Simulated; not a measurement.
How long does HSE06 take for Ga31Sb32?

The system is a supercell of composition Ga31Sb32 with a charge of −2 per cell. A run at the HSE06 level (63 atoms, 1×1×1 shifted k mesh) needed 2.2 min, on one NVIDIA GB200 GPU and 8 threads of an Arm Neoverse V2. Every run below took under five minutes.

Cell: 63 atoms, edges of 12.227 Å, angles of 90°, 29.01 Å³ per atom. Single point with forces, populations and analysis of states, run with an electronic-structure code. Settings: plane waves to 420 eV with PAW; a 1×1×1 shifted k mesh; spin-polarised; symmetry off. HSE06 took 2.2 min on one NVIDIA GB200 GPU and 8 threads of an Arm Neoverse V2. Result: largest force 0.258 eV/Å.

At one k point in this cell, the results of HSE06 may be off.

Starting cell: 63 atoms, edges of 12.227 Å, angles of 90°, 29.01 Å³ per atom. Its atoms' positions may differ from those above. Relaxation of the atoms, computed with an electronic-structure code. Further output: populations. Settings: plane waves to 420 eV with PAW; a 1×1×1 shifted k mesh; spin-polarised; symmetry off. PBEsol took 7.9 s on one NVIDIA GB200 GPU and 8 threads of an Arm Neoverse V2. Result: no gap, net moment 0.91 μB.

The HSE06 run was launched with:
    dft run in.yaml --threads 8 --pin off --max-ram 118750MiB --runs-dir r --events-out ev --progress --plain --backend cuda --devices 0, --max-vram 170GiB

Each time is the wall time of a single run on a shared host, where other jobs can slow it. Other jobs may have used the GPU too. The program was a development build of December 2026, and later builds may differ in speed. With spin, its times can include a search for a lower state. The 1×1×1 mesh is coarse, and a denser one would cost more. The results hold for the settings shown, and need not be converged.
